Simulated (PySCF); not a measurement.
# The cost of calculations on C5H4F3NO

C5H4F3NO (SMILES C=C(CC#N)OC(F)(F)F) has 14 atoms, and is taken here as neutral and with spin multiplicity 1. An NMR calculation at the PBE0/pcSseg-1 level (190 basis functions) took 67 s in PySCF, on 1 thread of an Intel Xeon at 2.7 GHz.

Neighbour distances include: C–F 1.33 to 1.34 Å, C–O 1.32 to 1.40 Å, C–N 1.14 Å, C–C 1.32 to 1.51 Å. NMR calculations with field gradients, computed with PySCF 2.14.0 (with in-house routines). Settings: density fitting.

| Method | Basis | Mean C shielding (ppm) | Mean H shielding (ppm) | HOMO–LUMO gap (eV) | Wall time | Hardware |
| --- | --- | --- | --- | --- | --- | --- |
| LDA | 6-31G (98 functions) | 96.4 | 28.13 | 5.38 | 14 s | 1 thread, Arm Neoverse V2 |
| PBE0 | pcSseg-1 (190 functions) | 80.0 | 27.49 | 7.56 | 67 s | 1 thread, Intel Xeon at 2.7 GHz |

No cost ratio is given, since the runs differ in hardware and settings.

Times are wall-clock times, each measured once on a shared host, where other jobs can slow it. Results belong to these settings; their convergence is not shown here.
